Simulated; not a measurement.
BH2BrCl2 at 12 levels of theory: results, times and hardware

BH2BrCl2 has 6 atoms, and is taken here as neutral and with spin multiplicity 1. A run at the CCSD(T)/def2-TZVPP level (191 basis functions) finished in 58 s, on 4 threads of an Arm Neoverse V2.

Neighbour distances: B–Cl 1.74 Å, Br–H 1.42 Å, B–H 1.19 Å. No bond of normal length joins BHCl2 and HBr, which come within 3.39 Å. The geometry need not be a minimum. Single points, run with an electronic-structure code. Each one ran with 4 threads of an Arm Neoverse V2.

Method     Basis                       Energy (hartree)  Correlation energy (hartree)  HOMO–LUMO gap (eV)  Wall time  Notes
BLYP-D4    def2-TZVPP (191 functions)  −3520.73108       –                             –                   1.4 s
PBE-D4     def2-TZVPP (191 functions)  −3519.91374       –                             –                   1.3 s
B97M-V     def2-TZVPP (191 functions)  −3520.02924       –                             –                   6.0 s
r²SCAN-D4  def2-TZVPP (191 functions)  −3520.62482       –                             –                   2.9 s
HF         STO-3G (43 functions)       −3479.41159       –                             –                   0.10 s
B3LYP-D4   def2-TZVPP (191 functions)  −3520.79039       –                             –                   2.0 s
PBE0-D4    def2-TZVPP (191 functions)  −3520.08372       –                             7.35                2.3 s
ωB97M-V    def2-TZVPP (191 functions)  −3520.51227       –                             –                   6.0 s
PBE-QIDH   def2-TZVPP (191 functions)  −3519.60174       –                             –                   3.5 s      20 frozen orbitals
MP2        def2-QZVPP (346 functions)  −3518.58479       −1.13319                      –                   11 s       20 frozen orbitals
RPA@PBE    def2-TZVPP (191 functions)  −3518.56798       −1.24131                      –                   2.9 s      20 frozen orbitals
CCSD(T)    def2-TZVPP (191 functions)  −3518.22353       −0.84788                      –                   58 s       20 frozen orbitals

At the same numerical settings on the same kind of machine, PBE-QIDH/def2-TZVPP took about 2.7 times as long as PBE-D4/def2-TZVPP, RPA@PBE/def2-TZVPP about 2.2 times and CCSD(T)/def2-TZVPP about 44 times. No ratio to PBE-D4/def2-TZVPP is drawn for MP2/def2-QZVPP, since the runs differ in settings.

The CCSD(T)/def2-TZVPP run was launched with:
    dft run in.yaml --threads 4 --pin off --events-out ev --progress --plain --max-ram 9574MiB

Times are wall-clock times, each measured once on a shared host, where other jobs can slow it. The program was a development build of December 2026, and later builds may differ in speed. Unless noted, its times include a search for a lower state from other starts. The results hold for the settings shown, and need not be converged.
